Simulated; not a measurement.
# Timings for C4H11BO: r²SCAN, CCSD(T) and more

C4H11BO (SMILES C[O+]1[BH2-]CCC1) has 17 atoms, and is taken here as neutral and with spin multiplicity 1. A run at the CCSD(T)/def2-SVP level (139 basis functions) needed 30 s, on 2 threads of an Intel Xeon Platinum 8259CL (Cascade Lake). Every run below took under a minute.

Neighbour distances include: C–O 1.42 to 1.44 Å, B–O 1.72 Å, C–C 1.52 to 1.54 Å, B–C 1.62 Å. Single points, run with an electronic-structure code. Hardware for each run: 2 threads of an Intel Xeon Platinum 8259CL (Cascade Lake).

| Method | Basis | Energy (hartree) | Correlation energy (hartree) | Wall time | Notes |
| --- | --- | --- | --- | --- | --- |
| MP2 | def2-TZVPP (340 functions) | −258.54580 | −1.05273 | 16 s | 6 frozen orbitals |
| CCSD(T) | def2-SVP (139 functions) | −258.16175 | −0.95413 | 30 s | 6 frozen orbitals |

No cost ratio is given, since the runs differ in settings.

Another geometry was used too. Neighbour distances include: C–O 1.41 to 1.42 Å, B–O 1.68 Å, C–C 1.52 to 1.53 Å, B–C 1.63 Å. Single point, run with an electronic-structure code. Settings: def2-SVP (139 functions); no search from other starts. r²SCAN-D4 took 2.6 s on 2 threads of an Intel Xeon Platinum 8259CL (Cascade Lake). Result: energy −258.74428 hartree, HOMO–LUMO gap 7.31 eV.

The CCSD(T)/def2-SVP run was launched with `dft run input.yaml --threads 2 --pin off --max-ram 5220MiB --events-out events.jsonl --progress --plain --runs-dir runs`.

Each time is the wall time of a single run on a host shared with other jobs, which makes it rough. The times of the program are those of a development build of December 2026. Unless noted, its times include a search for a lower state from other starts. The results hold for the settings shown, and need not be converged.
